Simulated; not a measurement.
# What PBE and PBE0 cost for BeN2H4

BeN2H4 has 7 atoms, and is taken here as neutral and with spin multiplicity 3, which need not be its ground state. A run at the PBE0-D4/def2-TZVP level (105 basis functions) finished in 2.2 s, on 4 threads of an Arm Neoverse V1. Every run below took under ten seconds.

Neighbour distances: Be–N 1.51 Å, N–H 1.01 Å. Single points, run with an electronic-structure code. Settings: def2-TZVP (105 functions); unrestricted; no search from other starts. Each one ran with 4 threads of an Arm Neoverse V1.

| Method | Energy (hartree) | Wall time | Notes |
| --- | --- | --- | --- |
| PBE-D4 | −126.43122 | 0.95 s | started from an earlier run |
| r²SCAN-D4 | −126.51615 | 3.6 s | started from an earlier run |
| PBE0-D4 | −126.42740 | 2.2 s |  |

No ratio to PBE-D4 is drawn for r²SCAN-D4 or PBE0-D4, because of different settings or a start from an earlier run.

The PBE0-D4 run was launched with `dft run in.yaml --threads 4 --pin off --events-out ev --progress --plain --max-ram 3916MiB`.

Each time is the wall time of a single run on a shared host, where other jobs can slow it. The times of the program are those of a development build of December 2026. Results belong to these settings; their convergence is not shown here.
